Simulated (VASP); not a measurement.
# ThTl: results and run times by method

The system is a crystal of composition ThTl. A run at the r²SCAN level (2 atoms, 10×10×10 k mesh) needed 4.1 min in VASP, with 1 MPI rank on an Intel Xeon. Every run below took under five minutes.

Cell: 2 atoms, space group Pm-3m, edges of 3.914 Å, angles of 90°, 29.97 Å³ per atom. Single points, computed with VASP 6.6.1. Settings: no spin polarisation.
- PBE (plane waves to 500 eV with PAW (Th, Tl_d); 6×6×6 mesh): 20 s with 1 MPI rank on an AMD EPYC (Zen 5); no gap, pressure −0.1 GPa
- r²SCAN (plane waves to 800 eV with PAW (Th, Tl_d); 10×10×10 mesh; also fields on a grid): 4.1 min with 1 MPI rank on an Intel Xeon; no gap, pressure −0.7 GPa

No ratio is drawn from the two times, since the runs differ in hardware and settings. The time of r²SCAN includes a first step with PBE, which took 63 s.

Each step of the r²SCAN run was launched with `mpirun -np 1 vasp_std > vasp.out`.

Times are wall-clock times, each measured once on a shared host, where other jobs can slow it. Results belong to these settings; their convergence is not shown here.
